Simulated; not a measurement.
How long does RPA@PBE take for Rh4?

Rh4 has 4 atoms, and is taken here as neutral and with spin multiplicity 3, which need not be its ground state. A run at the RPA@PBE/def2-TZVP level (160 basis functions) needed 18 s, on 4 threads of an Arm Neoverse V1, building on an earlier run. Every run below took under five minutes.

Neighbour distances: Rh–Rh 2.40 to 2.54 Å. Single points, run with an electronic-structure code. Settings: def2-TZVP (160 functions); unrestricted; no search from other starts; core potential; started from an earlier run. Hardware for each run: 4 threads of an Arm Neoverse V1.

Method     Energy (hartree)  Correlation energy (hartree)  Wall time  Notes
LDA        −441.54323        –                             9.5 s
PBE-D4     −442.38252        –                             19 s
B97M-V     −442.19160        –                             97 s
r²SCAN-D4  −442.40825        –                             46 s
HF         −438.86733        –                             21 s
BHLYP-D4   −441.68686        –                             46 s
PBE0-D4    −442.15437        –                             38 s
PBE-QIDH   −441.62312        –                             73 s       no frozen orbitals
MP2        −440.63440        −1.76707                      23 s       no frozen orbitals
RPA@PBE    −441.33725        −2.85160                      18 s       no frozen orbitals

No ratio to PBE-D4 is drawn for the higher levels, because of a start from an earlier run. ⟨S²⟩ of the unrestricted determinant reaches 5.60, against 2.00 for a pure spin state.

The RPA@PBE run was launched with:
    dft run in.yaml --threads 4 --pin off --events-out ev --progress --plain --max-ram 3916MiB

Each time is the wall time of a single run on a host shared with other jobs, which makes it rough. The program was a development build of December 2026, and later builds may differ in speed. The results hold for the settings shown, and need not be converged.
